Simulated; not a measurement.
# How long does r²SCAN take for MgMo2P2O10?

The system is a periodic cell of composition MgMo2P2O10. A run at the r²SCAN level (15 atoms, 7×7×5 k mesh) finished in 6.0 min, on 1 thread of an Intel Xeon Platinum 8375C (Ice Lake). Every run below took under ten minutes.

Cell: 15 atoms, space group P1, edges of 5.366, 5.589 and 7.418 Å, angles of 108.4°, 107.8° and 96.1°, 13.06 Å³ per atom. Single points with forces, stress, populations and field gradients, run with an electronic-structure code. Settings: a 7×7×5 k mesh; no spin polarisation. Each one ran with 1 thread of an Intel Xeon Platinum 8375C (Ice Lake).

| Method | Basis | Gap (eV) | Pressure (GPa) | Largest force (eV/Å) | Wall time | Notes |
| --- | --- | --- | --- | --- | --- | --- |
| LDA | PAW, 420 eV | none | −13.0 | 1.339 | 3.7 min | also fields on a grid |
| PBE | PAW, 420 eV | none | −4.4 | 0.978 | 3.3 min | also fields on a grid |
| r²SCAN | PAW, 500 eV | none | −9.4 | 1.097 | 6.0 min |  |

No ratio to PBE is drawn for r²SCAN, since the runs differ in settings. The forces show that the atoms are well away from equilibrium.

The r²SCAN run was launched with `dft run input.yaml --threads 1 --pin off --max-ram 3072MiB --backend cpu --events-out ev --progress --plain --runs-dir out`.

Times are wall-clock times, each measured once on a host shared with other jobs, which makes it rough. The times of the program are those of a development build of December 2026. The results hold for the settings shown, and need not be converged.
